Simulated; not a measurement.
# CH3FSZn: results and run times by method

CH3FSZn has 7 atoms, and is taken here with a charge of −1 and with spin multiplicity 2. A run at the BHLYP/def2-mTZVP level (102 basis functions) finished in 1.6 s, on 4 threads of an Arm Neoverse V2. Every run below took under ten seconds.

Neighbour distances: Zn–S 2.14 Å, Zn–F 1.75 Å, C–S 1.82 Å, C–H 1.09 Å. Single points, run with an electronic-structure code. Hardware for each run: 4 threads of an Arm Neoverse V2.

| Method | Basis | Energy (hartree) | Wall time | Notes |
| --- | --- | --- | --- | --- |
| BHLYP | def2-mTZVP (102 functions) | −2317.32705 | 1.6 s | restricted open-shell; no search from other starts; also forces |
| LC-ωPBE | def2-SVP (92 functions) | −2316.43973 | 2.0 s | unrestricted |

No cost ratio is given, since the runs differ in settings.

The BHLYP/def2-mTZVP run was launched with `dft run in.yaml --threads 4 --pin off --events-out ev --progress --plain --max-ram 10444MiB`.

Each time is the wall time of a single run on a shared host, where other jobs can slow it. The times of the program are those of a development build of December 2026. Unless noted, its times include a search for a lower state from other starts. Results belong to these settings; their convergence is not shown here.
